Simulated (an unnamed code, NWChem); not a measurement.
Timings for CH6F2Si2: PBE, CCSD(T) and more

CH6F2Si2 has 11 atoms, and is taken here as neutral and with spin multiplicity 1. A run at the CCSD(T)/def2-TZVPP level (261 basis functions) took 2.7 s in the unnamed code, on one NVIDIA H100 GPU and 4 threads of an AMD EPYC 7R13 (Zen 3).

Neighbour distances include: Si–Si 2.34 Å, Si–F 1.60 Å, Si–C 1.85 Å, Si–H 1.49 Å. The geometry need not be a minimum. Single points, run with the unnamed code.

Method     Basis                       Energy (hartree)  Correlation energy (hartree)  HOMO–LUMO gap (eV)  Wall time  Hardware                                            Notes
LDA        def2-TZVPP (261 functions)  −816.66260        –                             –                   1.1 s      4 threads, AMD EPYC 7R13 (Zen 3)
PBE-D4     def2-TZVPP (261 functions)  −820.11069        –                             –                   1.6 s      4 threads, AMD EPYC 7R13 (Zen 3)
B97M-V     def2-TZVPP (261 functions)  −820.44150        –                             –                   6.0 s      4 threads, AMD EPYC 7R13 (Zen 3)
r²SCAN-D4  def2-TZVPP (261 functions)  −820.50153        –                             –                   3.1 s      4 threads, AMD EPYC 7R13 (Zen 3)
B3LYP-D4   def2-TZVPP (261 functions)  −820.72079        –                             –                   2.3 s      4 threads, AMD EPYC 7R13 (Zen 3)
PBE0-D4    def2-TZVPP (261 functions)  −820.17803        –                             8.24                2.5 s      4 threads, AMD EPYC 7R13 (Zen 3)
ωB97M-V    def2-TZVPP (261 functions)  −820.53679        –                             –                   6.5 s      4 threads, AMD EPYC 7R13 (Zen 3)
PBE-QIDH   def2-TZVPP (261 functions)  −819.97638        –                             –                   5.5 s      4 threads, AMD EPYC 7R13 (Zen 3)                    13 frozen orbitals
MP2        def2-QZVPP (491 functions)  −819.41354        −0.99869                      –                   2.0 s      1 × NVIDIA H100 + 4 threads, AMD EPYC 7R13 (Zen 3)  13 frozen orbitals
RPA@PBE    def2-TZVPP (261 functions)  −819.82505        −1.50941                      –                   4.8 s      4 threads, AMD EPYC 7R13 (Zen 3)                    13 frozen orbitals
CCSD(T)    def2-TZVPP (261 functions)  −819.37967        −0.99482                      –                   2.7 s      1 × NVIDIA H100 + 4 threads, AMD EPYC 7R13 (Zen 3)  13 frozen orbitals

With matching settings and hardware, ωB97M-V/def2-TZVPP took about 1.1 times as long as B97M-V/def2-TZVPP. No ratio to B97M-V/def2-TZVPP is drawn for some of the others, because of different hardware or settings or possibly different loads on the hosts.

Neighbour distances include: Si–Si 2.34 Å, Si–F 1.60 Å, Si–C 1.85 Å, Si–H 1.49 Å. Single points with forces, computed with NWChem 7.3.0.

Method  Basis                    Energy (hartree)  HOMO–LUMO gap (eV)  Dipole (D)  Notes
PBE     cc-pVDZ (108 functions)  −819.94749        6.34                1.91
B3LYP   6-31G* (95 functions)    −820.52285        8.15                1.94        Cartesian functions

Neighbour distances at the start include: Si–Si 2.34 Å, Si–F 1.60 to 1.61 Å, Si–C 1.85 Å, Si–H 1.48 to 1.49 Å. Geometry optimisation, run with the unnamed code. Settings: def2-TZVP (203 functions). PBE0-D4 took 4.8 s on one NVIDIA H100 GPU and 4 threads of an AMD EPYC 7R13 (Zen 3). Result: energy −820.17627 hartree, dipole 2.02 D.

The CCSD(T)/def2-TZVPP run was launched with:
    dft run in.yaml --threads 4 --pin off --events-out ev --progress --plain --max-ram 46080MiB --backend cuda --devices 0, --max-vram 37GiB

Times are wall-clock times, each measured once on a host shared with other jobs, which makes it rough. Other jobs may have used the GPU too. The times of the unnamed code are those of a development build of December 2026. Unless noted, its times include a search for a lower state from other starts. Results belong to these settings; their convergence is not shown here.
